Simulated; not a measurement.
# What PBE and HSE06 cost for EuMn

The system is a crystal of composition EuMn. A run at the HSE06 level (2 atoms, 6×6×6 k mesh) needed 87 s, on 2 threads of an Arm Neoverse V2, building on an earlier run. Every run below took under five minutes.

Cell: 2 atoms, space group Pm-3m, edges of 3.760 Å, angles of 90°, 26.57 Å³ per atom. Single points with forces, stress and populations, computed with an electronic-structure code. Settings: plane waves to 420 eV with PAW. Each run used 2 threads of an Arm Neoverse V2.
- PBE+U (8×8×8 mesh; U = 6 eV on Eu; no spin polarisation): 12 s; no gap, pressure −13.6 GPa
- HSE06 (6×6×6 mesh; spin-polarised; started from an earlier run; also fields on a grid): 87 s; no gap, pressure 3.1 GPa, net moment 3.67 μB

No cost ratio is given, since the runs differ in settings.

The HSE06 run was launched with `dft run input.yaml --threads 2 --pin off --max-ram 2662MiB --backend cpu --events-out ev --progress --plain --runs-dir out`.

Each time is the wall time of a single run on a host shared with other jobs, which makes it rough. The program was a development build of December 2026, and later builds may differ in speed. With spin, its times can include a search for a lower state. The results hold for the settings shown, and need not be converged.
